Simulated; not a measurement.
# Timings for GeAsH4: PBE, CCSDT(Q) and more

GeAsH4 has 6 atoms, and is taken here as neutral and with spin multiplicity 4, which need not be its ground state. A run at the CCSDT(Q)/cc-pVDZ level (74 basis functions) took 8.7 min, on 1 thread of an Intel Xeon at 2.5 GHz.

Neighbour distances: Ge–As 2.42 Å, As–H 1.52 Å, Ge–H 1.55 Å. Single points, computed with an electronic-structure code. Each run used 1 thread of an Intel Xeon at 2.5 GHz.

| Method | Basis | Energy (hartree) | Correlation energy (hartree) | Dipole (D) | Wall time | Notes |
| --- | --- | --- | --- | --- | --- | --- |
| PBE | cc-pVDZ (74 functions) | −4314.31216 | – | – | 17 s | unrestricted |
| B97M-V | cc-pVDZ (74 functions) | −4314.15561 | – | – | 87 s | unrestricted |
| r²SCAN | cc-pVDZ (74 functions) | −4314.95069 | – | 1.91 | 33 s | unrestricted; also forces |
| HF | cc-pVDZ (74 functions) | −4311.60068 | – | – | 24 s | unrestricted |
| B3LYP | cc-pVDZ (74 functions) | −4315.05987 | – | – | 20 s | unrestricted |
| PBE0 | cc-pVDZ (74 functions) | −4314.43566 | – | 1.94 | 20 s | unrestricted; also forces |
| ωB97M-V | cc-pVDZ (74 functions) | −4314.70763 | – | 1.92 | 78 s | unrestricted; also forces |
| PBE-QIDH | cc-pVDZ (74 functions) | −4313.65955 | – | – | 20 s | 28 frozen orbitals; unrestricted |
| MP2 | STO-3G (40 functions) | −4263.11111 | −0.04994 | – | 3.1 s | 28 frozen orbitals; unrestricted; density fitting |
| RPA@PBE | cc-pVDZ (74 functions) | −4311.94668 | −0.38790 | – | 25 s | 28 frozen orbitals; unrestricted |
| MRCISD+Q(7,6) | STO-3G (40 functions) | −4263.14166 | – | – | 9.0 s | frozen core; restricted open-shell |
| CCSD(T) | cc-pVDZ (74 functions) | −4311.83253 | −0.23721 | – | 2.3 min | 28 frozen orbitals; restricted open-shell; also forces |
| CCSDT | STO-3G (40 functions) | −4263.14112 | −0.08066 | – | 14 s | 28 frozen orbitals; unrestricted; also forces |
| CCSDT(Q) | cc-pVDZ (74 functions) | −4311.83465 | −0.23397 | – | 8.7 min | 28 frozen orbitals; unrestricted |

No ratio to PBE/cc-pVDZ is drawn for the higher levels, because of different settings or searches for a lower state.

The CCSDT(Q)/cc-pVDZ run was launched with `dft run in.yaml --threads 1 --pin off --events-out ev --progress --plain --max-ram 2393MiB`.

Times are wall-clock times, each measured once on a host shared with other jobs, which makes it rough. The program was a development build of December 2026, and later builds may differ in speed. Unless noted, its times include a search for a lower state from other starts. The results hold for the settings shown, and need not be converged.
